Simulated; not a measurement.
# KGeNO: results and run times by method

KGeNO has 4 atoms, and is taken here as neutral and with spin multiplicity 1. A run at the r²SCAN-D4/def2-SVP level (84 basis functions) took 3.6 s, on 1 thread of an Arm Neoverse V1.

Neighbour distances: K–Ge 3.09 Å, Ge–O 1.63 Å, Ge–N 1.64 Å, K–O 2.13 Å. Single points, computed with an electronic-structure code. Hardware for each run: 1 thread of an Arm Neoverse V1.

| Method | Basis | Energy (hartree) | Wall time | Notes |
| --- | --- | --- | --- | --- |
| r²SCAN-D4 | def2-SVP (84 functions) | −2806.29292 | 3.6 s | no search from other starts |
| HF | STO-3G (41 functions) | −2772.25221 | 0.38 s |  |

No ratio is drawn from the two times, since the runs differ in settings.

The r²SCAN-D4/def2-SVP run was launched with `dft run input.yaml --threads 1 --pin off --max-ram 2610MiB --events-out events.jsonl --progress --plain --runs-dir runs`.

Each time is the wall time of a single run on a host shared with other jobs, which makes it rough. The times of the program are those of a development build of December 2026. Unless noted, its times include a search for a lower state from other starts. The results hold for the settings shown, and need not be converged.
